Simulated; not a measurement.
# CH6OSi2 at 2 levels of theory: results, times and hardware

CH6OSi2 (SMILES C[SiH2]O[SiH]) has 10 atoms, and is taken here as neutral and with spin multiplicity 1. A run at the r²SCAN-D4/def2-SVP level (94 basis functions) needed 1.4 s, on 2 threads of an Intel Xeon Platinum 8259CL (Cascade Lake). Every run below took under ten seconds.

Neighbour distances: Si–O 1.62 to 1.63 Å, Si–C 1.90 Å, Si–H 1.46 to 1.49 Å, C–H 1.09 Å. Single points, run with an electronic-structure code. Each run used 2 threads of an Intel Xeon Platinum 8259CL (Cascade Lake).

| Method | Basis | Energy (hartree) | Wall time | Notes |
| --- | --- | --- | --- | --- |
| r²SCAN-D4 | def2-SVP (94 functions) | −695.55578 | 1.4 s | no search from other starts |
| HF | STO-3G (34 functions) | −685.95083 | 0.20 s |  |

No cost ratio is given, since the runs differ in settings.

The r²SCAN-D4/def2-SVP run was launched with `dft run input.yaml --threads 2 --pin off --max-ram 4350MiB --events-out events.jsonl --progress --plain --runs-dir runs`.

Each time is the wall time of a single run on a host shared with other jobs, which makes it rough. The program was a development build of December 2026, and later builds may differ in speed. Unless noted, its times include a search for a lower state from other starts. The results hold for the settings shown, and need not be converged.
